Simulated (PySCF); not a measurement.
# C5H6O2 at 2 levels of theory: results, times and hardware

C5H6O2 (SMILES CC=C1OCC1=O) has 13 atoms, and is taken here as neutral and with spin multiplicity 1. An NMR calculation at the PBE0/pcSseg-1 level (149 basis functions) needed 23 s in PySCF, on 1 thread of an Arm Neoverse N1. Every run below took under a minute.

Neighbour distances: C–O 1.19 to 1.44 Å, C–C 1.34 to 1.53 Å, C–H 1.10 Å. NMR calculation, run with PySCF 2.14.0 (with in-house routines). Settings: pcSseg-1 (149 functions); density fitting. PBE0 took 23 s on 1 thread of an Arm Neoverse N1. Result: mean C shielding 69.1 ppm, mean H shielding 27.77 ppm, HOMO–LUMO gap 5.08 eV.

The geometry is the same as above. Single point, computed with PySCF 2.14.0 (with in-house routines). Settings: def2-TZVP (253 functions); density fitting. M06-2X took 56 s on 1 thread of an Arm Neoverse N1. Result: energy −344.51611 hartree, HOMO–LUMO gap 7.25 eV, dipole 1.17 D.

Times are wall-clock times, each measured once on a shared host, where other jobs can slow it. The results hold for the settings shown, and need not be converged.
